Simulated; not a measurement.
# What revPBE and B3LYP cost for C3H5ClO3

C3H5ClO3 (SMILES OC=C(Cl)OCO) has 12 atoms, and is taken here as neutral and with spin multiplicity 1. A geometry optimisation at the B3LYP-D4/6-31G* level (119 basis functions) finished in 2.5 min, on 2 threads of an Arm Neoverse N1. Every run below took under five minutes.

Neighbour distances at the start include: C–Cl 1.65 Å, C–O 1.38 to 1.41 Å, C–C 1.38 Å, O–H 0.96 to 0.97 Å. Geometry optimisations, computed with an electronic-structure code. Settings: 6-31G* (119 functions).

| Method | Energy (hartree) | Dipole (D) | Wall time | Hardware | Notes |
| --- | --- | --- | --- | --- | --- |
| revPBE-D4 | −802.97173 | 1.63 | 3.4 min | 2 threads, AMD EPYC 7571 |  |
| B3LYP-D4 | −803.15255 | 1.68 | 2.5 min | 2 threads, Arm Neoverse N1 | no search from other starts |

No cost ratio is given, since the runs differ in hardware and settings.

The B3LYP-D4 run was launched with `dft run input.yaml --threads 2 --pin off --max-ram 3072MiB --backend cpu --events-out ev --progress --plain --runs-dir out`.

Each time is the wall time of a single run on a host shared with other jobs, which makes it rough. The program was a development build of December 2026, and later builds may differ in speed. Unless noted, its times include a search for a lower state from other starts. Results belong to these settings; their convergence is not shown here.
